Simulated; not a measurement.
# CsVO3: results and run times by method

The system is a crystal of composition CsVO3. A run at the r²SCAN+U level (20 atoms, 5×2×5 k mesh) finished in 28 s, on 6 threads of an Intel Xeon Platinum 8375C (Ice Lake). Every run below took under ten minutes.

Starting cell: 20 atoms, space group Pbcm, edges of 5.451, 12.271 and 5.794 Å, angles of 90°, 19.38 Å³ per atom. Relaxation of cell and atoms, computed with an electronic-structure code. Further output: fields on a grid. Settings: plane waves to 420 eV with PAW; a 4×2×4 k mesh; no spin polarisation. PBE took 7.5 min on 4 threads of an Intel Xeon Platinum 8488C (Sapphire Rapids). Result: relaxed volume 22.83 Å³/atom, gap 2.98 eV.

Another cell: 20 atoms, space group Pbcm, edges of 5.393, 12.249 and 5.786 Å, angles of 90°, 19.11 Å³ per atom. Single point with forces and stress, computed with an electronic-structure code. Settings: plane waves to 500 eV with PAW (an earlier set); a 5×2×5 k mesh; no spin polarisation. r²SCAN+U (U = 1 eV on V) took 28 s on 6 threads of an Intel Xeon Platinum 8375C (Ice Lake). Result: gap 3.56 eV, pressure 0.6 GPa, largest force 0.538 eV/Å.

The forces show that the atoms are well away from equilibrium.

The r²SCAN+U run was launched with `dft run input.yaml --threads 6 --pin off --max-ram 14336MiB --backend cpu --events-out ev --progress --plain --runs-dir out`.

Each time is the wall time of a single run on a host shared with other jobs, which makes it rough. The program was a development build of December 2026, and later builds may differ in speed. Gaps are read on the k mesh, which can miss the band edges. The results hold for the settings shown, and need not be converged.
